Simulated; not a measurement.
# B2O2 at 2 levels of theory: results, times and hardware

B2O2 (SMILES O1B2OB12) has 4 atoms, and is taken here as neutral and with spin multiplicity 1. A run at the r²SCAN-D4/def2-SVP level (56 basis functions) took 2.5 s, on 1 thread of an AMD EPYC (Zen 3). Every run below took under ten seconds.

Neighbour distances: B–O 1.37 Å, B–B 1.68 Å. Single points, computed with an electronic-structure code. Each one ran with 1 thread of an AMD EPYC (Zen 3).
- r²SCAN-D4 (def2-SVP, 56 functions; no search from other starts): 2.5 s; energy −199.87848 hartree
- HF (STO-3G, 20 functions): 0.38 s; energy −196.35021 hartree

No ratio is drawn from the two times, since the runs differ in settings.

The r²SCAN-D4/def2-SVP run was launched with `dft run input.yaml --threads 1 --pin off --max-ram 2610MiB --events-out events.jsonl --progress --plain --runs-dir runs`.

Each time is the wall time of a single run on a host shared with other jobs, which makes it rough. The program was a development build of December 2026, and later builds may differ in speed. Unless noted, its times include a search for a lower state from other starts. The results hold for the settings shown, and need not be converged.
